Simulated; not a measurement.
How long does CCSD(T) take for LiBSiH3S?

LiBSiH3S has 7 atoms, and is taken here with a charge of −1 and with spin multiplicity 1. A run at the CCSD(T)/def2-TZVPPD level (209 basis functions) took 68 s, on 2 threads of an Arm Neoverse V2. Every run below took under five minutes.

Neighbour distances include: B–S 1.73 Å, B–Si 2.05 Å, Li–Si 2.24 Å, Li–B 2.18 Å. Single points, computed with an electronic-structure code. Settings: def2-TZVPPD (209 functions). Each run used 2 threads of an Arm Neoverse V2.

Method     Energy (hartree)  Correlation energy (hartree)  HOMO–LUMO gap (eV)  Wall time  Notes
PBE-D4     −721.56459        –                             –                   4.2 s
r²SCAN-D4  −721.86789        –                             –                   9.0 s
B3LYP-D4   −722.00645        –                             –                   4.9 s
PBE0-D4    −721.62906        –                             2.29                4.4 s
ωB97M-V    −721.86801        –                             –                   17 s
CCSD(T)    −720.93115        −0.54465                      –                   68 s       11 frozen orbitals

At the same numerical settings on the same kind of machine, r²SCAN-D4 took about 2.2 times as long as PBE-D4, ωB97M-V about 4.0 times and CCSD(T) about 16 times.

The CCSD(T) run was launched with:
    dft run in.yaml --threads 2 --pin off --events-out ev --progress --plain --max-ram 4352MiB

Times are wall-clock times, each measured once on a shared host, where other jobs can slow it. The program was a development build of December 2026, and later builds may differ in speed. Unless noted, its times include a search for a lower state from other starts. The results hold for the settings shown, and need not be converged.
